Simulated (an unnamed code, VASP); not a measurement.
# What PBE and B3LYP cost for C

The system is a crystal of composition C. A run at the B3LYP level (2 atoms, 7×7×2 k mesh) took 13 s in the unnamed code, on 2 threads of an AMD EPYC (Zen 3).

Cell: 2 atoms, space group P6/mmm, edges of 2.456, 2.456 and 8.524 Å, angles of 90°, 90° and 120°, 22.27 Å³ per atom. Single points with forces and stress, computed with the unnamed code. Settings: no spin polarisation.

| Method | Basis | k mesh | Gap (eV) | Wall time | Hardware | Notes |
| --- | --- | --- | --- | --- | --- | --- |
| PBE | PAW, 420 eV | 12×12×3 | none | 2.1 s | 2 threads, Intel Xeon at 2.5 GHz (Skylake/Cascade Lake) | also bands on a path |
| revPBE | PAW, 420 eV | 12×12×3 | none | 2.2 s | 2 threads, Intel Xeon at 2.5 GHz (Skylake/Cascade Lake) | also bands on a path |
| r²SCAN | PAW, 500 eV | 12×12×3 | none | 5.4 s | 2 threads, Intel Xeon at 2.5 GHz (Skylake/Cascade Lake) | also bands on a path and band characters |
| B3LYP | PAW, 420 eV | 7×7×2 | 4.02 | 13 s | 2 threads, AMD EPYC (Zen 3) |  |
| HSE06 | PAW, 420 eV | 8×8×2 | 2.43 | 12 s | 1 × NVIDIA H100 + 2 threads, AMD EPYC 7R13 (Zen 3) | also fields on a grid |
| PBE0 | PAW, 420 eV | 8×8×2 | 3.02 | 27 s | 1 × NVIDIA H100 + 2 threads, AMD EPYC 7R13 (Zen 3) |  |

No ratio to PBE is drawn for the higher levels, since the runs differ in hardware or settings. A busy host probably lengthened the run of PBE0.

Starting cell: 3 atoms, space group P6/mmm, edges of 4.153, 4.153 and 2.546 Å, angles of 90°, 90° and 120°, 12.67 Å³ per atom. Relaxations of cell and atoms, computed with VASP 6.6.1. Settings: plane waves to 600 eV with PAW (C); a 6×6×6 k mesh; no spin polarisation.

| Method | Relaxed volume (Å³/atom) | Gap (eV) |
| --- | --- | --- |
| PBE | 12.20 | none |
| r²SCAN | 11.95 | none |

The cell relaxes to 11.95 Å³ per atom with r²SCAN, against 12.20 with PBE.

The B3LYP run was launched with `dft run input.yaml --threads 2 --pin off --max-ram 5632MiB --backend cpu --events-out ev --progress --plain --runs-dir out`.

Each time is the wall time of a single run on a host shared with other jobs, which makes it rough. Other jobs may have used the GPU too. The unnamed code was a development build of December 2026, and later builds may differ in speed. Gaps are read on the k mesh, which can miss the band edges. Results belong to these settings; their convergence is not shown here.
